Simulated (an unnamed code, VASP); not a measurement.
# How long does HSE06 take for Ga4Sb3N?

The system is a crystal of composition Ga4Sb3N. A run at the HSE06 level (8 atoms, 2×4×2 k mesh) needed 3.8 min in the unnamed code, on 4 threads of an AMD EPYC 9B14 (Zen 4).

Cell: 8 atoms, space group Pm, edges of 6.633, 4.018 and 7.114 Å, angles of 90°, 90.6° and 90°, 23.70 Å³ per atom. Single points with forces, stress and bands on a path, run with the unnamed code. Settings: no spin polarisation. Each run used 4 threads of an AMD EPYC 9B14 (Zen 4).

| Method | Basis | k mesh | Gap (eV) | Pressure (GPa) | Largest force (eV/Å) | Wall time |
| --- | --- | --- | --- | --- | --- | --- |
| PBE | PAW, 420 eV | 4×6×4 | none | 2.3 | 0.178 | 16 s |
| r²SCAN | PAW, 500 eV | 4×6×4 | none | 0.0 | 0.005 | 18 s |
| HSE06 | PAW, 420 eV | 2×4×2 | none | −0.1 | 0.136 | 3.8 min |

No ratio to PBE is drawn for r²SCAN or HSE06, since the runs differ in settings.

The cell is the same as above. Single points with forces and stress, run with VASP 6.6.1. Settings: plane waves to 520 eV with PAW (Ga_d, N, Sb); no spin polarisation.

| Method | k mesh | Gap (eV) | Pressure (GPa) | Largest force (eV/Å) | Hardware | Notes |
| --- | --- | --- | --- | --- | --- | --- |
| PBE | 4×6×4 | none | 2.4 | 0.183 | 1 MPI rank, Intel Xeon Platinum 8259CL (Cascade Lake) |  |
| r²SCAN | 4×6×4 | none | 0.2 | 0.058 | 1 MPI rank, Intel Xeon (Emerald Rapids) |  |
| HSE06 | 2×4×2 | none | −0.5 | 0.211 | 4 MPI ranks, Intel Xeon Platinum 8559C (Emerald Rapids) | PRECFOCK = Fast |

Starting cell: 8 atoms, space group Pm, edges of 6.715, 4.070 and 7.197 Å, angles of 90°, 90.6° and 90°, 24.59 Å³ per atom. Relaxation of cell and atoms, run with the unnamed code. Settings: plane waves to 500 eV with PAW; a 4×6×4 k mesh; no spin polarisation. r²SCAN took 68 s on 4 threads of an AMD EPYC 9B14 (Zen 4). Result: relaxed volume 23.70 Å³/atom, no gap.

The HSE06 (unnamed code) run was launched with `dft run input.yaml --threads 4 --pin off --max-ram 6451MiB --backend cpu --events-out ev --progress --plain --runs-dir out`.

Times are wall-clock times, each measured once on a shared host, where other jobs can slow it. The unnamed code was a development build of December 2026, and later builds may differ in speed. The 2×4×2 mesh is coarse, and a denser one would cost more. The results hold for the settings shown, and need not be converged.
